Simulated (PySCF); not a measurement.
# TbSF: results and run times by method

TbSF has 3 atoms, and is taken here as neutral and with spin multiplicity 1. A run at the TPSSh level (65 basis functions) finished in 2.2 s in PySCF, on 2 threads of an Arm Neoverse V1, building on an earlier run. Every run below took under ten seconds.

Neighbour distances: Tb–S 2.34 Å, Tb–F 2.01 Å. Single points with forces, run with PySCF 2.14.0. Settings: Tb lcecp-1-SVP with ECP54, S def2-SVP, F def2-SVP (65 functions); density fitting; 8 f electrons in the core, outside the multiplicity; started from an earlier run. Each run used 2 threads of an Arm Neoverse V1.

| Method | Energy (hartree) | HOMO–LUMO gap (eV) | Dipole (D) | Wall time |
| --- | --- | --- | --- | --- |
| r²SCAN | −534.38149 | 2.17 | 8.09 | 2.4 s |
| TPSSh | −534.44179 | 2.44 | 8.11 | 2.2 s |

No cost ratio is given, because of a start from an earlier run.

The TPSSh run was launched with `OMP_NUM_THREADS=2 python run.py`.

Each time is the wall time of a single run on a host shared with other jobs, which makes it rough. The results hold for the settings shown, and need not be converged.
